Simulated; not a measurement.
# RePt5: results and run times by method

RePt5 has 6 atoms, and is taken here with a charge of +1 and with spin multiplicity 1. A run at the RPA@PBE/def2-TZVP level (240 basis functions) finished in 69 s, on 4 threads of an Arm Neoverse V2, building on an earlier run.

Neighbour distances: Pt–Pt 2.63 to 3.14 Å, Re–Pt 2.33 to 2.46 Å. Single points, computed with an electronic-structure code. Settings: def2-TZVP (240 functions); no search from other starts; core potential; started from an earlier run. Each run used 4 threads of an Arm Neoverse V2.

| Method | Energy (hartree) | Correlation energy (hartree) | HOMO–LUMO gap (eV) | Wall time | Notes |
| --- | --- | --- | --- | --- | --- |
| PBE-D4 | −675.23251 | – | 0.13 | 8.0 s | also forces |
| revPBE-D4 | −675.47360 | – | 0.12 | 7.0 s |  |
| r²SCAN-D4 | −675.20047 | – | 0.17 | 15 s |  |
| PBE0-D4 | −674.79801 | – | 1.54 | 15 s |  |
| r²SCAN0-D4 | −674.72519 | – | 1.56 | 22 s |  |
| PBE-QIDH | −673.76588 | – | – | 31 s | no frozen orbitals |
| MP2 | −672.18981 | −2.95596 | – | 78 s | no frozen orbitals |
| RPA@PBE | −672.66445 | −3.67764 | – | 69 s | no frozen orbitals |

No ratio to PBE-D4 is drawn for the higher levels, since the runs differ in settings.

The RPA@PBE run was launched with `dft run in.yaml --threads 4 --pin off --events-out ev --progress --plain --max-ram 4787MiB`.

Times are wall-clock times, each measured once on a host shared with other jobs, which makes it rough. The times of the program are those of a development build of December 2026. Results belong to these settings; their convergence is not shown here.
